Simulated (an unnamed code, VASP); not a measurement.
# The cost of calculations on GeSi16

The system is a supercell of composition GeSi16. A relaxation of the atoms at the r²SCAN level (17 atoms, 2×2×2 k mesh) finished in 96 s in the unnamed code, on 2 threads of an Arm Neoverse V2.

Starting cell: 17 atoms, edges of 7.679 Å, angles of 60°, 18.84 Å³ per atom. Relaxation of the atoms, computed with the unnamed code. Settings: plane waves to 500 eV with PAW (an earlier set); a 2×2×2 k mesh; no spin polarisation. r²SCAN took 96 s on 2 threads of an Arm Neoverse V2. Result: gap 0.12 eV.

Starting cell: 17 atoms, edges of 7.679 Å, angles of 60°, 18.84 Å³ per atom. Its atoms' positions may differ from those above. Relaxation of the atoms, run with VASP 6.6.1. Settings: plane waves to 520 eV with PAW (Ge_d, Si); a 2×2×2 k mesh; no spin polarisation; PBE-D3(BJ). Result: gap 0.13 eV.

The r²SCAN run was launched with `dft run input.yaml --threads 2 --pin off --max-ram 5120MiB --backend cpu --events-out ev --progress --plain --runs-dir out`.

Times are wall-clock times, each measured once on a host shared with other jobs, which makes it rough. The unnamed code was a development build of December 2026, and later builds may differ in speed. Gaps lie between the cell's highest filled and lowest empty level on the k mesh. Results belong to these settings; their convergence is not shown here.
